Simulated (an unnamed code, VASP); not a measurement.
LiInC2N4: results and run times by method

The system is a periodic cell of composition LiInC2N4. A run at the r²SCAN level (32 atoms, 3×4×5 k mesh) took 3.5 min in the unnamed code, on 1 thread of an Arm Neoverse V2.

Cell: 32 atoms, space group Pbcn, edges of 9.569, 6.955 and 5.985 Å, angles of 90°, 12.45 Å³ per atom. Single points with forces, stress, populations and field gradients, computed with the unnamed code. Settings: a 3×4×5 k mesh; no spin polarisation. Each one ran with 1 thread of an Arm Neoverse V2.

Method  Basis        Gap (eV)  Pressure (GPa)  Largest force (eV/Å)  Wall time
PBE     PAW, 420 eV  2.88      −0.4            0.167                 1.8 min
r²SCAN  PAW, 500 eV  3.34      −4.4            0.727                 3.5 min

No ratio is drawn from the two times, since the runs differ in settings.

The cell is the same as above. Single point with forces, stress and field gradients, run with VASP 6.6.1. Settings: plane waves to 720 eV with PAW (C, In_d, Li_sv, N); a 3×4×5 k mesh; no spin polarisation. r²SCAN result: gap 3.35 eV, pressure −3.9 GPa, largest force 0.489 eV/Å.

The r²SCAN (unnamed code) run was launched with:
    dft run input.yaml --threads 1 --pin off --max-ram 2560MiB --backend cpu --events-out ev --progress --plain --runs-dir out

Times are wall-clock times, each measured once on a host shared with other jobs, which makes it rough. The times of the unnamed code are those of a development build of December 2026. Gaps are read on the k mesh, which can miss the band edges. Results belong to these settings; their convergence is not shown here.
